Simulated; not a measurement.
# The cost of calculations on Ga2Al3

Ga2Al3 has 5 atoms, and is taken here with a charge of +1 and with spin multiplicity 3, which need not be its ground state. A run at the MP2/def2-TZVP level (207 basis functions) took 18 s, on 4 threads of an Arm Neoverse V2, building on an earlier run.

Neighbour distances: Ga–Ga 2.72 Å, Ga–Al 2.51 to 2.68 Å, Al–Al 2.59 Å. Single points, run with an electronic-structure code. Settings: def2-TZVP (207 functions); unrestricted; no search from other starts; started from an earlier run. Each run used 4 threads of an Arm Neoverse V2.
- PBE-D4: 8.0 s; energy −4575.80479 hartree
- r²SCAN-D4: 44 s; energy −4576.65988 hartree
- HF: 17 s; energy −4572.00061 hartree
- CAM-B3LYP-D4: 38 s; energy −4576.97186 hartree
- PBE0-D4: 31 s; energy −4575.92253 hartree
- MP2 (33 frozen orbitals): 18 s; energy −4572.57374 hartree, correlation energy −0.57312 hartree

No ratio to PBE-D4 is drawn for the higher levels, because of a start from an earlier run. ⟨S²⟩ of the unrestricted determinant reaches 3.16, against 2.00 for a pure spin state.

The MP2 run was launched with `dft run in.yaml --threads 4 --pin off --events-out ev --progress --plain --max-ram 4787MiB`.

Times are wall-clock times, each measured once on a host shared with other jobs, which makes it rough. The program was a development build of December 2026, and later builds may differ in speed. Results belong to these settings; their convergence is not shown here.
